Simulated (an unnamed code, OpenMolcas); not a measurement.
# C9H6N2: results and run times by method

C9H6N2 has 17 atoms, and is taken here with a charge of −1 and with spin multiplicity 2. A run at the PBE0/def2-SVPD level (268 basis functions) finished in 6.0 s in the unnamed code, on 8 threads of an Arm Neoverse V2.

Neighbour distances: C–N 1.17 to 1.40 Å, C–C 1.22 to 1.46 Å, C–H 1.09 to 1.11 Å. Single point, computed with the unnamed code. Settings: def2-SVPD (268 functions); unrestricted; no search from other starts. PBE0 took 6.0 s on 8 threads of an Arm Neoverse V2. Result: energy −455.07915 hartree.

Another geometry was used too. Neighbour distances: C–N 1.15 to 1.38 Å, C–C 1.20 to 1.44 Å, C–H 1.08 to 1.09 Å. Single point with forces, run with OpenMolcas 26.06. Settings: MINI (61 functions); unrestricted; PBE50. Result: energy −451.80876 hartree.

The PBE0/def2-SVPD run was launched with `dft run input.yaml --threads 8 --pin off --max-ram 13920MiB --events-out events.jsonl --progress --plain --runs-dir runs`.

Each time is the wall time of a single run on a shared host, where other jobs can slow it. The times of the unnamed code are those of a development build of December 2026. Results belong to these settings; their convergence is not shown here.
